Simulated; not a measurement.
# ErH3: results and run times by method

The system is a crystal of composition ErH3. A run at the HSE06 level (8 atoms, 6×6×6 k mesh) finished in 13 min, on 1 thread of an Arm Neoverse V1.

Cell: 8 atoms, space group P6_3/m, edges of 5.518, 5.518 and 3.462 Å, angles of 90°, 90° and 120°, 11.41 Å³ per atom. Single points, computed with an electronic-structure code. Settings: plane waves to 770 eV with PAW (another set); no spin polarisation. Each run used 1 thread of an Arm Neoverse V1.

| Method | k mesh | Gap (eV) | Pressure (GPa) | Largest force (eV/Å) | Wall time | Notes |
| --- | --- | --- | --- | --- | --- | --- |
| PBE | 6×6×8 | 3.11 | – | – | 12 s | started from an earlier run; also analysis of states |
| HSE06 | 6×6×6 | 4.11 | −0.1 | 0.008 | 13 min | also forces, stress, DOS, populations and fields on a grid |

No ratio is drawn from the two times, since the runs differ in settings.

The HSE06 run was launched with `dft run input.yaml --threads 1 --pin off --max-ram 2816MiB --backend cpu --events-out ev --progress --plain --runs-dir out`.

Each time is the wall time of a single run on a host shared with other jobs, which makes it rough. The times of the program are those of a development build of December 2026. Gaps are read on the k mesh, which can miss the band edges. Results belong to these settings; their convergence is not shown here.
